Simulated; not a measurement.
# C3H6OSi at 11 levels of theory: results, times and hardware

C3H6OSi (SMILES C[Si]1(O)C=C1) has 11 atoms, and is taken here as neutral and with spin multiplicity 1. A run at the CCSD(T)/def2-TZVPP level (250 basis functions) took 2.2 min, on 4 threads of an Arm Neoverse V2. Every run below took under five minutes.

Neighbour distances include: Si–O 1.65 Å, Si–C 1.79 to 1.85 Å, C–C 1.35 Å, O–H 0.96 Å. Single points, computed with an electronic-structure code. Each run used 4 threads of an Arm Neoverse V2.

| Method | Basis | Energy (hartree) | Correlation energy (hartree) | HOMO–LUMO gap (eV) | Dipole (D) | Wall time | Notes |
| --- | --- | --- | --- | --- | --- | --- | --- |
| BLYP-D4 | def2-TZVPP (250 functions) | −482.67482 | – | 4.62 | – | 2.1 s |  |
| revPBE-D4 | def2-TZVPP (250 functions) | −482.63597 | – | 4.62 | – | 2.1 s |  |
| B97M-V | def2-TZVPP (250 functions) | −482.64442 | – | 5.23 | – | 9.0 s |  |
| r²SCAN-D4 | def2-TZVPP (250 functions) | −482.60025 | – | 5.07 | 0.68 | 4.9 s | also forces |
| HSE06-D4 | def2-TZVPP (250 functions) | −482.37410 | – | 6.11 | – | 3.2 s |  |
| PBE0-D4 | def2-TZVPP (250 functions) | −482.39159 | – | 6.90 | – | 2.9 s |  |
| r²SCANh-D4 | def2-TZVPP (250 functions) | −482.58931 | – | 5.92 | – | 4.8 s |  |
| PBE-QIDH | def2-TZVPP (250 functions) | −482.27210 | – | – | – | 5.5 s | 9 frozen orbitals |
| MP2 | def2-QZVPP (478 functions) | −481.90269 | −0.90281 | – | – | 22 s | 9 frozen orbitals |
| RPA@PBE | def2-TZVPP (250 functions) | −482.30004 | −1.37110 | – | – | 5.5 s | 9 frozen orbitals |
| CCSD(T) | def2-TZVPP (250 functions) | −481.89720 | −0.91537 | – | – | 2.2 min | 9 frozen orbitals |

With matching settings and hardware, PBE-QIDH/def2-TZVPP took about 2.7 times as long as BLYP-D4/def2-TZVPP, RPA@PBE/def2-TZVPP about 2.7 times and CCSD(T)/def2-TZVPP about 65 times. No ratio to BLYP-D4/def2-TZVPP is drawn for r²SCAN-D4/def2-TZVPP or MP2/def2-QZVPP, since the runs differ in settings.

The CCSD(T)/def2-TZVPP run was launched with `dft run in.yaml --threads 4 --pin off --events-out ev --progress --plain --max-ram 10444MiB`.

Times are wall-clock times, each measured once on a host shared with other jobs, which makes it rough. The times of the program are those of a development build of December 2026. Unless noted, its times include a search for a lower state from other starts. Results belong to these settings; their convergence is not shown here.
